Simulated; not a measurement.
# Timings for C2H7B2F: PBE, CCSD(T) and more

C2H7B2F (SMILES BC(F)BC) has 12 atoms, and is taken here as neutral and with spin multiplicity 1. A run at the CCSD(T)/def2-TZVPP level (253 basis functions) needed 2.9 min, on 4 threads of an Arm Neoverse V1. Every run below took under five minutes.

Neighbour distances: C–F 1.39 Å, B–C 1.54 to 1.56 Å, C–H 1.09 to 1.11 Å, B–H 1.19 to 1.20 Å. Single points, computed with an electronic-structure code. Hardware for each run: 4 threads of an Arm Neoverse V1.

| Method | Basis | Energy (hartree) | Correlation energy (hartree) | HOMO–LUMO gap (eV) | Dipole (D) | Wall time | Notes |
| --- | --- | --- | --- | --- | --- | --- | --- |
| PBE-D4 | def2-TZVPP (253 functions) | −229.72544 | – | 4.23 | 2.14 | 3.3 s | also forces |
| r²SCAN-D4 | def2-TZVPP (253 functions) | −229.89255 | – | 4.90 | 2.21 | 5.5 s | also forces |
| PBE0-D4 | def2-TZVPP (253 functions) | −229.75552 | – | 6.74 | – | 2.9 s |  |
| ωB97M-V | def2-TZVPP (253 functions) | −229.91775 | – | 11.00 | 2.23 | 14 s | also forces |
| ωB97X-V | def2-TZVPP (253 functions) | −229.95538 | – | 11.36 | – | 9.0 s |  |
| B2PLYP | def2-TZVPP (253 functions) | −229.83472 | – | – | – | 8.0 s | 5 frozen orbitals |
| MP2 | def2-QZVPP (495 functions) | −229.54092 | −0.85137 | – | – | 39 s | 5 frozen orbitals |
| CCSD(T) | def2-TZVPP (253 functions) | −229.55000 | −0.87090 | – | – | 2.9 min | 5 frozen orbitals |

With matching settings and hardware, CCSD(T)/def2-TZVPP took about 61 times as long as PBE0-D4/def2-TZVPP. No ratio to PBE0-D4/def2-TZVPP is drawn for B2PLYP/def2-TZVPP or MP2/def2-QZVPP, because of different settings or possibly different loads on the hosts.

The CCSD(T)/def2-TZVPP run was launched with `dft run in.yaml --threads 4 --pin off --events-out ev --progress --plain --max-ram 10444MiB`.

Each time is the wall time of a single run on a shared host, where other jobs can slow it. The times of the program are those of a development build of December 2026. Unless noted, its times include a search for a lower state from other starts. The results hold for the settings shown, and need not be converged.
